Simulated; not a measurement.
How long does CCSD(T) take for C4H10GaN?

C4H10GaN (SMILES C=C[CH2][GaH][NH]C) has 16 atoms, and is taken here as neutral and with spin multiplicity 1. A run at the CCSD(T)/def2-SVP level (152 basis functions) finished in 41 s, on 4 threads of an Arm Neoverse V1. Every run below took under a minute.

Neighbour distances include: Ga–N 1.82 Å, Ga–C 1.98 Å, C–N 1.45 Å, C–C 1.34 to 1.49 Å. Single points, computed with an electronic-structure code. Each one ran with 4 threads of an Arm Neoverse V1.

Method   Basis                       Energy (hartree)  Correlation energy (hartree)  Wall time  Notes
MP2      def2-TZVPP (343 functions)  −2136.17562       −1.12543                      9.9 s      14 frozen orbitals
CCSD(T)  def2-SVP (152 functions)    −2135.60026       −1.03373                      41 s       14 frozen orbitals

No cost ratio is given, since the runs differ in settings.

Another geometry was used too. Neighbour distances include: Ga–N 1.83 Å, Ga–C 2.06 Å, C–N 1.46 Å, C–C 1.33 to 1.48 Å. Single point, run with an electronic-structure code. Settings: def2-SVP (152 functions); no search from other starts. r²SCAN-D4 took 2.6 s on 4 threads of an Arm Neoverse V1. Result: energy −2137.48415 hartree.

The CCSD(T)/def2-SVP run was launched with:
    dft run input.yaml --threads 4 --pin off --max-ram 7830MiB --events-out events.jsonl --progress --plain --runs-dir runs

Times are wall-clock times, each measured once on a host shared with other jobs, which makes it rough. The times of the program are those of a development build of December 2026. Unless noted, its times include a search for a lower state from other starts. The results hold for the settings shown, and need not be converged.
